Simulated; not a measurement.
# CH7LiOSi2: results and run times by method

CH7LiOSi2 (SMILES [Li][O][SiH2][SiH2]C) has 12 atoms, and is taken here as neutral and with spin multiplicity 1. A run at the CCSD(T)/def2-SVP level (108 basis functions) took 7.8 s, on 2 threads of an Intel Xeon at 2.7 GHz. Every run below took under ten seconds.

Neighbour distances include: Si–Si 2.36 Å, Si–O 1.62 Å, Si–C 1.89 Å, Li–O 1.61 Å. Single points, computed with an electronic-structure code. Each run used 2 threads of an Intel Xeon at 2.7 GHz.
- MP2 (def2-TZVPP, 263 functions; 12 frozen orbitals): 6.3 s; energy −702.99907 hartree, correlation energy −0.71331 hartree
- CCSD(T) (def2-SVP, 108 functions; 12 frozen orbitals): 7.8 s; energy −702.54585 hartree, correlation energy −0.61340 hartree

No cost ratio is given, since the runs differ in settings.

Another geometry was used too. Neighbour distances include: Si–Si 2.30 Å, Si–O 1.59 Å, Si–C 1.91 Å, Li–O 1.60 Å. Single point, computed with an electronic-structure code. Settings: def2-SVP (108 functions); no search from other starts. r²SCAN-D4 took 2.0 s on 2 threads of an Intel Xeon at 2.7 GHz. Result: energy −703.73055 hartree.

The CCSD(T)/def2-SVP run was launched with `dft run input.yaml --threads 2 --pin off --max-ram 4350MiB --events-out events.jsonl --progress --plain --runs-dir runs`.

Each time is the wall time of a single run on a shared host, where other jobs can slow it. The times of the program are those of a development build of December 2026. Unless noted, its times include a search for a lower state from other starts. The results hold for the settings shown, and need not be converged.
